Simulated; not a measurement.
# What PBE and r²SCAN cost for TiBiTe4

The system is a crystal of composition TiBiTe4. A run at the r²SCAN level (6 atoms, 6×8×4 k mesh) took 38 s, on 1 thread of an Intel Xeon 6975P-C (Granite Rapids). Every run below took under five minutes.

Cell: 6 atoms, space group P2/m, edges of 6.522, 3.955 and 7.562 Å, angles of 90°, 92.1° and 90°, 32.49 Å³ per atom. Single points with forces and stress, run with an electronic-structure code. Settings: a 6×8×4 k mesh; no spin polarisation. Each run used 1 thread of an Intel Xeon 6975P-C (Granite Rapids).
- PBE (plane waves to 420 eV with PAW; also bands on a path, DOS, Bader charges, populations and fields on a grid): 1.7 min; no gap, pressure 0.0 GPa, largest force 0.004 eV/Å
- r²SCAN (plane waves to 500 eV with PAW): 38 s; no gap, pressure −0.4 GPa, largest force 0.168 eV/Å

No cost ratio is given, since the runs differ in settings.

The r²SCAN run was launched with `dft run input.yaml --threads 1 --pin off --max-ram 2560MiB --backend cpu --events-out ev --progress --plain --runs-dir out`.

Times are wall-clock times, each measured once on a shared host, where other jobs can slow it. The program was a development build of December 2026, and later builds may differ in speed. The results hold for the settings shown, and need not be converged.
